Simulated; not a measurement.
# What HF and r²SCAN cost for SiSO2

SiSO2 (SMILES O=[Si]=S=O) has 4 atoms, and is taken here as neutral and with spin multiplicity 1. A run at the r²SCAN-D4/def2-SVP level (64 basis functions) took 2.6 s, on 1 thread of an AMD EPYC (Zen 3).

Neighbour distances: Si–S 2.10 Å, S–O 1.49 Å, Si–O 1.50 Å. Single points, computed with an electronic-structure code. Each one ran with 1 thread of an AMD EPYC (Zen 3).

| Method | Basis | Energy (hartree) | Wall time | Notes |
| --- | --- | --- | --- | --- |
| r²SCAN-D4 | def2-SVP (64 functions) | −837.58163 | 2.6 s | no search from other starts |
| HF | STO-3G (28 functions) | −826.21666 | 0.46 s |  |

No cost ratio is given, since the runs differ in settings.

The r²SCAN-D4/def2-SVP run was launched with `dft run input.yaml --threads 1 --pin off --max-ram 2610MiB --events-out events.jsonl --progress --plain --runs-dir runs`.

Each time is the wall time of a single run on a host shared with other jobs, which makes it rough. The times of the program are those of a development build of December 2026. Unless noted, its times include a search for a lower state from other starts. The results hold for the settings shown, and need not be converged.
